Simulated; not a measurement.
# What HF and r²SCAN cost for CH6GeISi

CH6GeISi (SMILES [CH3][GeH2][SiH+]I) has 10 atoms, and is taken here with a charge of +1 and with spin multiplicity 1. A run at the r²SCAN-D4/def2-SVP level (120 basis functions) finished in 1.7 s, on 2 threads of an Intel Xeon at 2.7 GHz. Every run below took under ten seconds.

Neighbour distances include: Si–I 2.43 Å, Ge–Si 2.43 Å, Ge–C 1.96 Å, Ge–H 1.50 to 1.51 Å. Single points, computed with an electronic-structure code. Each run used 2 threads of an Intel Xeon at 2.7 GHz.

| Method | Basis | Energy (hartree) | Wall time | Notes |
| --- | --- | --- | --- | --- |
| r²SCAN-D4 | def2-SVP (120 functions) | −2705.32587 | 1.7 s | no search from other starts; core potential |
| HF | STO-3G (65 functions) | −9228.83292 | 1.3 s |  |

No ratio is drawn from the two times, since the runs differ in settings.

The r²SCAN-D4/def2-SVP run was launched with `dft run input.yaml --threads 2 --pin off --max-ram 4350MiB --events-out events.jsonl --progress --plain --runs-dir runs`.

Times are wall-clock times, each measured once on a shared host, where other jobs can slow it. The program was a development build of December 2026, and later builds may differ in speed. Unless noted, its times include a search for a lower state from other starts. The results hold for the settings shown, and need not be converged.
